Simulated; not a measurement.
# What PBE and CCSD(T) cost for CGa

CGa has 2 atoms, and is taken here with a charge of −1 and with spin multiplicity 3, which need not be its ground state. A run at the CCSD(T)/cc-pVTZ level (73 basis functions) needed 1.8 min, on 1 thread of an Intel Xeon at 2.5 GHz. Every run below took under five minutes.

Neighbour distances: Ga–C 1.89 Å. Single points, run with an electronic-structure code.

| Method | Basis | Energy (hartree) | Correlation energy (hartree) | Wall time | Hardware | Notes |
| --- | --- | --- | --- | --- | --- | --- |
| PBE | aug-cc-pVTZ (105 functions) | −1962.51807 | – | 3.0 s | 1 × NVIDIA H100 + 2 threads, AMD EPYC 7R13 (Zen 3) | unrestricted |
| revPBE | aug-cc-pVTZ (105 functions) | −1962.71278 | – | 3.4 s | 1 × NVIDIA H100 + 2 threads, AMD EPYC 7R13 (Zen 3) | unrestricted |
| r²SCAN | aug-cc-pVTZ (105 functions) | −1962.82291 | – | 3.4 s | 1 × NVIDIA H100 + 2 threads, AMD EPYC 7R13 (Zen 3) | unrestricted |
| HF | aug-cc-pVTZ (105 functions) | −1961.03326 | – | 16 s | 1 thread, AMD EPYC 7R13 (Zen 3) | unrestricted |
| B3LYP | aug-cc-pVTZ (105 functions) | −1962.90984 | – | 2.5 s | 1 × NVIDIA H100 + 2 threads, AMD EPYC 7R13 (Zen 3) | unrestricted |
| PBE0 | aug-cc-pVTZ (105 functions) | −1962.55041 | – | 2.4 s | 1 × NVIDIA H100 + 2 threads, AMD EPYC 7R13 (Zen 3) | unrestricted |
| ωB97M-V | aug-cc-pVTZ (105 functions) | −1962.73443 | – | 8.0 s | 1 × NVIDIA H100 + 2 threads, AMD EPYC 7R13 (Zen 3) | unrestricted |
| B2PLYP | aug-cc-pVTZ (105 functions) | −1962.40472 | – | 2.3 s | 1 × NVIDIA H100 + 2 threads, AMD EPYC 7R13 (Zen 3) | 15 frozen orbitals; unrestricted |
| RPA@PBE | aug-cc-pVTZ (105 functions) | −1961.33990 | −0.36565 | 3.8 s | 1 × NVIDIA H100 + 2 threads, AMD EPYC 7R13 (Zen 3) | 15 frozen orbitals; unrestricted |
| CCSD(T) | cc-pVTZ (73 functions) | −1961.22706 | −0.20031 | 1.8 min | 1 thread, Intel Xeon at 2.5 GHz | 15 frozen orbitals; unrestricted |
| full CI | STO-3G (23 functions) | −1938.20010 | – | 21 s | 1 thread, Intel Xeon at 2.5 GHz | 15 frozen orbitals; restricted open-shell; also forces |

No ratio to PBE/aug-cc-pVTZ is drawn for the higher levels, because of different hardware or settings or searches for a lower state. The highest filled level lies above zero in at least one run, where the extra charge is then held only by the finite basis. ⟨S²⟩ of the unrestricted determinant reaches 2.69, against 2.00 for a pure spin state. The T1 diagnostic reaches 0.098, so coupled cluster is less dependable here than usual. A busy host probably lengthened the run of full CI/STO-3G.

The CCSD(T)/cc-pVTZ run was launched with `dft run in.yaml --threads 1 --pin off --events-out ev --progress --plain --max-ram 2393MiB`.

Each time is the wall time of a single run on a host shared with other jobs, which makes it rough. Other jobs may have used the GPU too. The program was a development build of December 2026, and later builds may differ in speed. Unless noted, its times include a search for a lower state from other starts. The results hold for the settings shown, and need not be converged.
